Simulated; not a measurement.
CH6O4Ti at 12 levels of theory: results, times and hardware

CH6O4Ti (SMILES C[O][Ti]([OH])([OH])[OH]) has 12 atoms, and is taken here as neutral and with spin multiplicity 1. A run at the CCSD(T)/def2-SVP level (131 basis functions) finished in 31 s, on 4 threads of an Arm Neoverse V2. Every run below took under a minute.

Neighbour distances: Ti–O 1.77 to 1.81 Å, C–O 1.39 Å, O–H 0.96 Å, C–H 1.09 to 1.10 Å. Single points, run with an electronic-structure code. Hardware for each run: 4 threads of an Arm Neoverse V2.

Method      Basis                         Energy (hartree)  Correlation energy (hartree)  HOMO–LUMO gap (eV)  Dipole (D)  Wall time  Notes
LDA         def2-TZVPP (303 functions)    −1187.91174       –                             4.56                –           2.3 s
revPBE-D4   def2-TZVPP (303 functions)    −1192.28059       –                             4.63                –           3.9 s
B97M-V      def2-TZVPP (303 functions)    −1192.14981       –                             5.14                –           18 s
r²SCAN-D4   def2-TZVPP (303 functions)    −1192.26946       –                             5.05                1.81        9.0 s      also forces
HF          ANO-RCC-VTZP (293 functions)  −1194.16367       –                             –                   1.86        21 s       also forces
HSE06-D4    def2-TZVPP (303 functions)    −1191.85891       –                             6.40                –           7.0 s
PBE0-D4     def2-TZVPP (303 functions)    −1191.88334       –                             7.19                –           6.5 s
r²SCANh-D4  def2-TZVPP (303 functions)    −1192.22856       –                             6.03                –           10 s
PBE-QIDH    def2-TZVPP (303 functions)    −1191.71507       –                             –                   –           12 s       10 frozen orbitals
MP2         def2-TZVPP (303 functions)    −1191.14862       −1.57618                      –                   –           7.5 s      10 frozen orbitals
RPA@PBE     def2-TZVPP (303 functions)    −1191.87292       −2.43418                      –                   –           15 s       10 frozen orbitals
CCSD(T)     def2-SVP (131 functions)      −1190.29948       −1.27835                      –                   –           31 s       10 frozen orbitals

With matching settings and hardware, PBE-QIDH/def2-TZVPP took about 5.3 times as long as LDA/def2-TZVPP, MP2/def2-TZVPP about 3.3 times and RPA@PBE/def2-TZVPP about 6.7 times. No ratio to LDA/def2-TZVPP is drawn for r²SCAN-D4/def2-TZVPP or CCSD(T)/def2-SVP, since the runs differ in settings.

The CCSD(T)/def2-SVP run was launched with:
    dft run in.yaml --threads 4 --pin off --events-out ev --progress --plain --max-ram 11315MiB

Each time is the wall time of a single run on a host shared with other jobs, which makes it rough. The times of the program are those of a development build of December 2026. Unless noted, its times include a search for a lower state from other starts. The results hold for the settings shown, and need not be converged.
